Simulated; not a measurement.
# What PBE and r²SCAN cost for YbPb

The system is a periodic cell of composition YbPb. A run at the r²SCAN level (32 atoms, 3×3×3 k mesh) took 85 s, on 8 threads of an Arm Neoverse V1. Every run below took under five minutes.

Cell: 32 atoms, space group P4/mmm, edges of 10.410, 10.410 and 11.392 Å, angles of 117.2°, 117.2° and 90°, 29.44 Å³ per atom. Single point with forces and stress, run with an electronic-structure code. Settings: plane waves to 420 eV with PAW; a 3×3×3 k mesh; no spin polarisation. PBE took 21 s on 8 threads of an Intel Xeon Platinum 8488C (Sapphire Rapids). Result: no gap, pressure −0.1 GPa.

Another cell: 32 atoms, space group P4/mmm, edges of 10.255, 10.255 and 11.283 Å, angles of 117°, 117° and 90°, 28.41 Å³ per atom. Single point with forces, stress and fields on a grid, computed with an electronic-structure code. Settings: plane waves to 500 eV with PAW; a 3×3×3 k mesh; no spin polarisation. r²SCAN took 85 s on 8 threads of an Arm Neoverse V1. Result: no gap, pressure −0.1 GPa.

The r²SCAN run was launched with `dft run input.yaml --threads 8 --pin off --max-ram 14336MiB --backend cpu --events-out ev --progress --plain --runs-dir out`.

Times are wall-clock times, each measured once on a shared host, where other jobs can slow it. The times of the program are those of a development build of December 2026. The results hold for the settings shown, and need not be converged.
